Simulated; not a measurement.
# What PBE and CCSD(T) cost for C3H6Al

C3H6Al has 10 atoms, and is taken here with a charge of +1 and with spin multiplicity 1. A run at the CCSD(T)/def2-TZVPP level (219 basis functions) took 51 s, on 2 threads of an Intel Xeon Platinum 8259CL (Cascade Lake). Every run below took under a minute.

Neighbour distances: Al–C 1.89 to 1.91 Å, C–C 1.34 Å, C–H 1.09 Å. Single points, computed with an electronic-structure code. Settings: def2-TZVPP (219 functions). Each run used 2 threads of an Intel Xeon Platinum 8259CL (Cascade Lake).

| Method | Energy (hartree) | Correlation energy (hartree) | HOMO–LUMO gap (eV) | Wall time | Notes |
| --- | --- | --- | --- | --- | --- |
| PBE-D4 | −359.81858 | – | – | 2.7 s |  |
| r²SCAN-D4 | −360.01293 | – | – | 4.1 s |  |
| B3LYP-D4 | −360.15679 | – | – | 3.2 s |  |
| PBE0-D4 | −359.85662 | – | 6.55 | 3.5 s |  |
| ωB97M-V | −360.03562 | – | – | 9.0 s |  |
| CCSD(T) | −359.41312 | −0.61265 | – | 51 s | 8 frozen orbitals |

With matching settings and hardware, r²SCAN-D4 took about 1.5 times as long as PBE-D4, ωB97M-V about 3.4 times and CCSD(T) about 19 times.

The CCSD(T) run was launched with `dft run in.yaml --threads 2 --pin off --events-out ev --progress --plain --max-ram 4352MiB`.

Each time is the wall time of a single run on a shared host, where other jobs can slow it. The program was a development build of December 2026, and later builds may differ in speed. Unless noted, its times include a search for a lower state from other starts. The results hold for the settings shown, and need not be converged.
